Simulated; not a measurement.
The cost of calculations on AlSiH5O

AlSiH5O (SMILES [OH][AlH2-][SiH2+]) has 8 atoms, and is taken here as neutral and with spin multiplicity 1. A run at the r²SCAN-D4/def2-SVP level (75 basis functions) took 0.76 s, on 1 thread of an AMD EPYC 9R45 (Zen 5). Every run below took under ten seconds.

Neighbour distances include: Al–Si 2.45 Å, Al–O 1.72 Å, Si–H 1.49 Å, Al–H 1.56 Å. Single points, run with an electronic-structure code. Each one ran with 1 thread of an AMD EPYC 9R45 (Zen 5).

Method     Basis                    Energy (hartree)  HOMO–LUMO gap (eV)  Wall time  Notes
r²SCAN-D4  def2-SVP (75 functions)  −609.81195        3.54                0.76 s     no search from other starts
HF         STO-3G (28 functions)    −601.31354        –                   0.10 s

No cost ratio is given, since the runs differ in settings.

The r²SCAN-D4/def2-SVP run was launched with:
    dft run input.yaml --threads 1 --pin off --max-ram 2610MiB --events-out events.jsonl --progress --plain --runs-dir runs

Times are wall-clock times, each measured once on a host shared with other jobs, which makes it rough. The program was a development build of December 2026, and later builds may differ in speed. Unless noted, its times include a search for a lower state from other starts. The results hold for the settings shown, and need not be converged.
